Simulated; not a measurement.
# The cost of calculations on CH4O2S2

CH4O2S2 has 9 atoms, and is taken here as neutral and with spin multiplicity 1. A run at the CCSD(T)/def2-TZVPP level (233 basis functions) needed 2.3 min, on 4 threads of an Arm Neoverse V1. Every run below took under five minutes.

Neighbour distances: C–S 1.76 to 1.77 Å, C–O 1.20 Å, S–H 1.34 to 1.36 Å, O–H 0.96 to 0.97 Å. No bond of normal length joins H2O and CH2OS2, which come within 1.94 Å. The geometry need not be a minimum. Single points, computed with an electronic-structure code. Hardware for each run: 4 threads of an Arm Neoverse V1.

| Method | Basis | Energy (hartree) | Correlation energy (hartree) | HOMO–LUMO gap (eV) | Wall time | Notes |
| --- | --- | --- | --- | --- | --- | --- |
| BLYP-D4 | def2-TZVPP (233 functions) | −987.44870 | – | – | 2.0 s |  |
| PBE-D4 | def2-TZVPP (233 functions) | −986.93562 | – | – | 1.9 s |  |
| B97M-V | def2-TZVPP (233 functions) | −987.21902 | – | – | 7.5 s |  |
| r²SCAN-D4 | def2-TZVPP (233 functions) | −987.32286 | – | – | 3.9 s |  |
| HF | STO-3G (37 functions) | −973.70711 | – | – | 0.15 s |  |
| B3LYP-D4 | def2-TZVPP (233 functions) | −987.51733 | – | – | 2.9 s |  |
| PBE0-D4 | def2-TZVPP (233 functions) | −986.98994 | – | 6.84 | 3.1 s |  |
| ωB97M-V | def2-TZVPP (233 functions) | −987.36046 | – | – | 8.0 s |  |
| B2PLYP | def2-TZVPP (233 functions) | −987.08377 | – | – | 4.8 s | 13 frozen orbitals |
| MP2 | def2-QZVPP (431 functions) | −986.21344 | −1.09074 | – | 22 s | 13 frozen orbitals |
| RPA@PBE | def2-TZVPP (233 functions) | −986.62416 | −1.60404 | – | 4.7 s | 13 frozen orbitals |
| CCSD(T) | def2-TZVPP (233 functions) | −986.18165 | −1.09025 | – | 2.3 min | 13 frozen orbitals |

On like hardware and at like settings, B2PLYP/def2-TZVPP took about 2.6 times as long as PBE-D4/def2-TZVPP, RPA@PBE/def2-TZVPP about 2.5 times and CCSD(T)/def2-TZVPP about 73 times. No ratio to PBE-D4/def2-TZVPP is drawn for MP2/def2-QZVPP, since the runs differ in settings.

The CCSD(T)/def2-TZVPP run was launched with `dft run in.yaml --threads 4 --pin off --events-out ev --progress --plain --max-ram 9574MiB`.

Each time is the wall time of a single run on a shared host, where other jobs can slow it. The times of the program are those of a development build of December 2026. Unless noted, its times include a search for a lower state from other starts. The results hold for the settings shown, and need not be converged.
